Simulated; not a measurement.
# How long does CCSD(T) take for CH7OPSi?

CH7OPSi (SMILES C[SiH2]OP) has 11 atoms, and is taken here as neutral and with spin multiplicity 1. A run at the CCSD(T)/def2-TZVPP level (244 basis functions) took 91 s, on 4 threads of an Arm Neoverse V1. Every run below took under five minutes.

Neighbour distances include: P–O 1.64 Å, Si–O 1.66 Å, Si–C 1.86 Å, P–H 1.42 to 1.43 Å. Single points, run with an electronic-structure code. Hardware for each run: 4 threads of an Arm Neoverse V1.

| Method | Basis | Energy (hartree) | Correlation energy (hartree) | HOMO–LUMO gap (eV) | Dipole (D) | Wall time | Notes |
| --- | --- | --- | --- | --- | --- | --- | --- |
| PBE-D4 | def2-TZVPP (244 functions) | −748.05671 | – | 4.68 | 0.82 | 2.3 s | also forces |
| r²SCAN-D4 | def2-TZVPP (244 functions) | −748.39218 | – | 5.24 | 0.82 | 4.6 s | also forces |
| PBE0-D4 | def2-TZVPP (244 functions) | −748.12686 | – | 6.85 | – | 2.6 s |  |
| ωB97M-V | def2-TZVPP (244 functions) | −748.40943 | – | 10.95 | 0.80 | 11 s | also forces |
| ωB97X-V | def2-TZVPP (244 functions) | −748.37283 | – | 11.34 | – | 7.5 s |  |
| B2PLYP | def2-TZVPP (244 functions) | −748.17388 | – | – | – | 4.9 s | 12 frozen orbitals |
| MP2 | def2-QZVPP (464 functions) | −747.38311 | −0.74545 | – | – | 18 s | 12 frozen orbitals |
| CCSD(T) | def2-TZVPP (244 functions) | −747.38462 | −0.77273 | – | – | 91 s | 12 frozen orbitals |

On like hardware and at like settings, r²SCAN-D4/def2-TZVPP took about 2.0 times as long as PBE-D4/def2-TZVPP, and ωB97M-V/def2-TZVPP about 4.6 times. No ratio to PBE-D4/def2-TZVPP is drawn for the other higher levels, since the runs differ in settings.

The CCSD(T)/def2-TZVPP run was launched with `dft run in.yaml --threads 4 --pin off --events-out ev --progress --plain --max-ram 10444MiB`.

Times are wall-clock times, each measured once on a shared host, where other jobs can slow it. The times of the program are those of a development build of December 2026. Unless noted, its times include a search for a lower state from other starts. The results hold for the settings shown, and need not be converged.
